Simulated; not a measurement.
# Timings for CH7BN2Si2: HF and r²SCAN

CH7BN2Si2 (SMILES B[SiH2]N[SiH2]C#N) has 13 atoms, and is taken here as neutral and with spin multiplicity 1. A run at the r²SCAN-D4/def2-SVP level (127 basis functions) needed 6.0 s, on 2 threads of an Intel Xeon at 2.5 GHz (Skylake/Cascade Lake). Every run below took under ten seconds.

Neighbour distances include: Si–N 1.72 to 1.76 Å, Si–C 1.87 Å, B–Si 1.95 Å, C–N 1.15 Å. Single points, computed with an electronic-structure code. Each one ran with 2 threads of an Intel Xeon at 2.5 GHz (Skylake/Cascade Lake).

| Method | Basis | Energy (hartree) | HOMO–LUMO gap (eV) | Wall time | Notes |
| --- | --- | --- | --- | --- | --- |
| r²SCAN-D4 | def2-SVP (127 functions) | −755.16143 | 2.88 | 6.0 s | no search from other starts |
| HF | STO-3G (45 functions) | −744.55406 | – | 1.2 s |  |

No ratio is drawn from the two times, since the runs differ in settings.

The r²SCAN-D4/def2-SVP run was launched with `dft run input.yaml --threads 2 --pin off --max-ram 5220MiB --events-out events.jsonl --progress --plain --runs-dir runs`.

Each time is the wall time of a single run on a shared host, where other jobs can slow it. The times of the program are those of a development build of December 2026. Unless noted, its times include a search for a lower state from other starts. The results hold for the settings shown, and need not be converged.
